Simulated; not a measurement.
# Timings for CH5F3Si2: r²SCAN and r²SCAN0

CH5F3Si2 (SMILES F[SiH2]C[SiH](F)F) has 11 atoms, and is taken here as neutral and with spin multiplicity 3, which need not be its ground state. A run at the r²SCAN0/aug-cc-pVDZ level (191 basis functions) needed 59 s, on 4 threads of an Intel Xeon at 2.6 GHz. Every run below took under five minutes.

Neighbour distances: Si–F 1.59 to 1.60 Å, Si–C 1.84 to 1.86 Å, Si–H 1.48 Å, C–H 1.10 Å. Single point with forces, run with an electronic-structure code. Settings: aug-cc-pVDZ (191 functions); restricted open-shell; scalar-relativistic. r²SCAN0 took 59 s on 4 threads of an Intel Xeon at 2.6 GHz. Result: energy −920.66625 hartree, dipole 4.01 D.

Another geometry was used too. Neighbour distances: Si–F 1.60 to 1.61 Å, Si–C 1.88 to 1.90 Å, Si–H 1.44 to 1.46 Å, C–H 1.09 Å. Single point, run with an electronic-structure code. Settings: def2-SVP (117 functions); unrestricted; no search from other starts. r²SCAN-D4 took 3.0 s on 2 threads of an Intel Xeon 6975P-C (Granite Rapids). Result: energy −918.90690 hartree.

The r²SCAN0/aug-cc-pVDZ run was launched with `dft run in.yaml --threads 4 --pin off --events-out ev --progress --plain --max-ram 10444MiB`.

Each time is the wall time of a single run on a shared host, where other jobs can slow it. The times of the program are those of a development build of December 2026. Unless noted, its times include a search for a lower state from other starts. Results belong to these settings; their convergence is not shown here.
